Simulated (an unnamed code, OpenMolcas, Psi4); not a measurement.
# How long does CCSD(T) take for BNH3Cl?

BNH3Cl has 6 atoms, and is taken here with a charge of −1 and with spin multiplicity 2. A run at the CCSD(T)/aug-cc-pVDZ level (100 basis functions) took 1.7 min in the unnamed code, on 1 thread of an Arm Neoverse V1.

Neighbour distances: B–Cl 1.77 Å, B–N 1.38 Å, N–H 1.01 Å, B–H 1.19 Å. Single points, run with the unnamed code. Settings: aug-cc-pVDZ (100 functions); unrestricted. Each one ran with 1 thread of an Arm Neoverse V1.

| Method | Energy (hartree) | Correlation energy (hartree) | Wall time | Notes |
| --- | --- | --- | --- | --- |
| PBE | −541.39351 | – | 20 s |  |
| SVWN5 | −539.46062 | – | 9.6 s |  |
| r²SCAN | −541.61102 | – | 46 s |  |
| HF | −540.45888 | – | 18 s |  |
| B3LYP | −541.71494 | – | 39 s |  |
| PBE0 | −541.44212 | – | 39 s |  |
| ωB97M-V | −541.62102 | – | 3.7 min |  |
| B2PLYP | −541.46196 | – | 36 s | 7 frozen orbitals |
| MP2 | −540.88016 | −0.42128 | 15 s | 7 frozen orbitals |
| RPA@PBE | −541.12622 | −0.69322 | 28 s | 7 frozen orbitals |
| CCSD(T) | −540.92614 | −0.46727 | 1.7 min | 7 frozen orbitals |

No ratio to PBE is drawn for the higher levels, because of different settings or searches for a lower state. The highest filled level lies above zero in at least one run, where the extra charge is then held only by the finite basis. MP2 gives 90 % of the correlation energy of CCSD(T).

The geometry is the same as above. Single points, run with Psi4 1.11. Settings: aug-cc-pVDZ (100 functions); unrestricted.

| Method | Energy (hartree) | Correlation energy (hartree) | Notes |
| --- | --- | --- | --- |
| revPBE | −541.58476 | – |  |
| TPSS | −541.72693 | – |  |
| HF | −540.45888 | – | also forces |
| PBE0 | −541.44212 | – |  |
| DSD-PBEP86 | −541.18181 | – | 7 frozen orbitals; density fitting for correlation |
| MP2 | −540.88016 | −0.42128 | 7 frozen orbitals |
| MP3 | −540.90798 | −0.44910 | 7 frozen orbitals |
| CCSD | −540.91149 | −0.45261 | 7 frozen orbitals |

The highest filled level lies above zero in at least one run, where the extra charge is then held only by the finite basis. MP2 gives 93 % of the correlation energy of CCSD.

The geometry is the same as above. Single points, run with OpenMolcas 26.06. Settings: aug-cc-pVDZ (100 functions); unrestricted. Each one ran with 1 thread of an AMD EPYC 7R43 (Zen 3).

| Method | Energy (hartree) |
| --- | --- |
| PBE | −541.39351 |
| r²SCAN | −541.61098 |
| HF | −540.45888 |
| PBE0 | −541.44212 |

The highest filled level lies above zero in at least one run, where the extra charge is then held only by the finite basis.

The CCSD(T) run was launched with `dft run molecule.yaml --threads 1 --pin off --max-ram 3480MiB --events-out events.jsonl --progress --plain --runs-dir runs`.

Times are wall-clock times, each measured once on a shared host, where other jobs can slow it. The unnamed code was a development build of December 2026, and later builds may differ in speed. Unless noted, its times include a search for a lower state from other starts. Results belong to these settings; their convergence is not shown here.
